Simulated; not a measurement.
BSi8NH16 at 3 levels of theory: results, times and hardware

BSi8NH16 has 26 atoms, and is taken here with a charge of +1 and with spin multiplicity 2. A run at the PBE0-D4/def2-SVP level (252 basis functions) needed 66 s, on 4 threads of an Arm Neoverse V1. Every run below took under five minutes.

Neighbour distances include: Si–Si 2.34 to 2.35 Å, Si–N 1.87 Å, B–Si 2.03 Å, B–N 1.62 Å. Single points, computed with an electronic-structure code. Settings: def2-SVP (252 functions); unrestricted; no search from other starts. Hardware for each run: 4 threads of an Arm Neoverse V1.

Method    Energy (hartree)  Wall time  Notes
PBE-D4    −2402.88834       24 s       started from an earlier run
BHLYP-D4  −2404.14567       63 s       started from an earlier run
PBE0-D4   −2403.13088       66 s

No ratio to PBE-D4 is drawn for BHLYP-D4 or PBE0-D4, because of different settings or a start from an earlier run.

The PBE0-D4 run was launched with:
    dft run in.yaml --threads 4 --pin off --events-out ev --progress --plain --max-ram 6963MiB

Each time is the wall time of a single run on a shared host, where other jobs can slow it. The program was a development build of December 2026, and later builds may differ in speed. Results belong to these settings; their convergence is not shown here.
